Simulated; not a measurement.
# The cost of calculations on CH7ClSiSn

CH7ClSiSn (SMILES [CH3][SnH]([SiH3])[Cl]) has 11 atoms, and is taken here as neutral and with spin multiplicity 1. A run at the CCSD(T)/def2-SVP level (111 basis functions) took 11 s, on 2 threads of an Intel Xeon 6975P-C (Granite Rapids).

Neighbour distances include: Sn–Cl 2.38 Å, Sn–Si 2.57 Å, Sn–C 2.14 Å, Sn–H 1.72 Å. Single points, computed with an electronic-structure code. Settings: core potential. Each run used 2 threads of an Intel Xeon 6975P-C (Granite Rapids).

| Method | Basis | Energy (hartree) | Correlation energy (hartree) | Wall time | Notes |
| --- | --- | --- | --- | --- | --- |
| MP2 | def2-TZVPP (263 functions) | −1004.63874 | −0.82656 | 5.7 s | 15 frozen orbitals |
| CCSD(T) | def2-SVP (111 functions) | −1004.06786 | −0.57181 | 11 s | 15 frozen orbitals |

No cost ratio is given, since the runs differ in settings.

Another geometry was used too. Neighbour distances include: Sn–Cl 2.34 Å, Sn–Si 2.57 Å, Sn–C 2.21 Å, Sn–H 1.75 Å. Single point, run with an electronic-structure code. Settings: def2-SVP (111 functions); no search from other starts; core potential. r²SCAN-D4 took 1.1 s on 2 threads of an Intel Xeon 6975P-C (Granite Rapids). Result: energy −1006.06880 hartree, HOMO–LUMO gap 5.73 eV.

The CCSD(T)/def2-SVP run was launched with `dft run input.yaml --threads 2 --pin off --max-ram 4350MiB --events-out events.jsonl --progress --plain --runs-dir runs`.

Times are wall-clock times, each measured once on a shared host, where other jobs can slow it. The program was a development build of December 2026, and later builds may differ in speed. Unless noted, its times include a search for a lower state from other starts. Results belong to these settings; their convergence is not shown here.
